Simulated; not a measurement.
# CH6AlBO2Si at 11 levels of theory: results, times and hardware

CH6AlBO2Si has 12 atoms, and is taken here as neutral and with spin multiplicity 1. A run at the CCSD(T)/def2-TZVPP level (292 basis functions) took 5.6 min, on 4 threads of an Arm Neoverse V1. Every run below took under ten minutes.

Neighbour distances include: Si–O 1.80 Å, B–Si 2.00 Å, Al–B 2.11 Å, C–O 1.25 to 1.28 Å. Single points, computed with an electronic-structure code. Each one ran with 4 threads of an Arm Neoverse V1.

| Method | Basis | Energy (hartree) | Correlation energy (hartree) | HOMO–LUMO gap (eV) | Dipole (D) | Wall time | Notes |
| --- | --- | --- | --- | --- | --- | --- | --- |
| LDA | def2-TZVPP (292 functions) | −745.10760 | – | 2.67 | – | 2.0 s |  |
| revPBE-D4 | def2-TZVPP (292 functions) | −748.90099 | – | 2.83 | – | 3.0 s |  |
| B97M-V | def2-TZVPP (292 functions) | −748.89314 | – | 3.26 | – | 14 s |  |
| r²SCAN-D4 | def2-TZVPP (292 functions) | −748.88526 | – | 3.14 | 3.35 | 7.5 s | also forces |
| HSE06-D4 | def2-TZVPP (292 functions) | −748.55331 | – | 4.03 | – | 4.8 s |  |
| PBE0-D4 | def2-TZVPP (292 functions) | −748.57745 | – | 4.80 | – | 4.6 s |  |
| ωB97X-V | def2-TZVPP (292 functions) | −748.89735 | – | 9.20 | – | 12 s |  |
| PBE-QIDH | def2-TZVPP (292 functions) | −748.35978 | – | – | – | 9.0 s | 14 frozen orbitals |
| MP2 | def2-QZVPP (548 functions) | −747.75871 | −0.99840 | – | – | 37 s | 14 frozen orbitals |
| RPA@PBE | def2-TZVPP (292 functions) | −748.20863 | −1.56013 | – | – | 9.5 s | 14 frozen orbitals |
| CCSD(T) | def2-TZVPP (292 functions) | −747.75158 | −1.01692 | – | – | 5.6 min | 14 frozen orbitals |

With matching settings and hardware, PBE-QIDH/def2-TZVPP took about 4.6 times as long as LDA/def2-TZVPP, RPA@PBE/def2-TZVPP about 4.9 times and CCSD(T)/def2-TZVPP about 170 times. No ratio to LDA/def2-TZVPP is drawn for r²SCAN-D4/def2-TZVPP or MP2/def2-QZVPP, since the runs differ in settings.

The CCSD(T)/def2-TZVPP run was launched with `dft run in.yaml --threads 4 --pin off --events-out ev --progress --plain --max-ram 10444MiB`.

Times are wall-clock times, each measured once on a shared host, where other jobs can slow it. The times of the program are those of a development build of December 2026. Unless noted, its times include a search for a lower state from other starts. The results hold for the settings shown, and need not be converged.
